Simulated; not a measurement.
# How long does B2PLYP take for CH2BrFOSi?

CH2BrFOSi has 7 atoms, and is taken here with a charge of −1 and with spin multiplicity 2. A run at the B2PLYP/def2-TZVPD level (235 basis functions) took 24 s, on 4 threads of an Intel Xeon 6975P-C (Granite Rapids). Every run below took under a minute.

Neighbour distances include: C–Br 1.93 Å, Si–O 1.69 Å, Si–C 1.82 Å, C–F 1.34 Å. Single points, run with an electronic-structure code. Hardware for each run: 4 threads of an Intel Xeon 6975P-C (Granite Rapids).
- SVWN5 (aug-pcseg-2, 293 functions; restricted open-shell; density fitting; also forces): 25 s; energy −3071.98664 hartree
- B2PLYP (def2-TZVPD, 235 functions; 17 frozen orbitals; unrestricted): 24 s; energy −3077.46290 hartree

No cost ratio is given, since the runs differ in settings.

Another geometry was used too. Neighbour distances include: C–Br 2.06 Å, Si–O 1.68 Å, Si–C 1.97 Å, C–F 1.24 Å. The geometry need not be a minimum. Single point, run with an electronic-structure code. Settings: def2-SVPD (147 functions); restricted open-shell. CAM-B3LYP-D3(BJ) took 3.9 s on 4 threads of an Intel Xeon 6975P-C (Granite Rapids). Result: energy −3077.47347 hartree.

The B2PLYP/def2-TZVPD run was launched with `dft run in.yaml --threads 4 --pin off --events-out ev --progress --plain --max-ram 10444MiB`.

Each time is the wall time of a single run on a host shared with other jobs, which makes it rough. The times of the program are those of a development build of December 2026. Unless noted, its times include a search for a lower state from other starts. The results hold for the settings shown, and need not be converged.
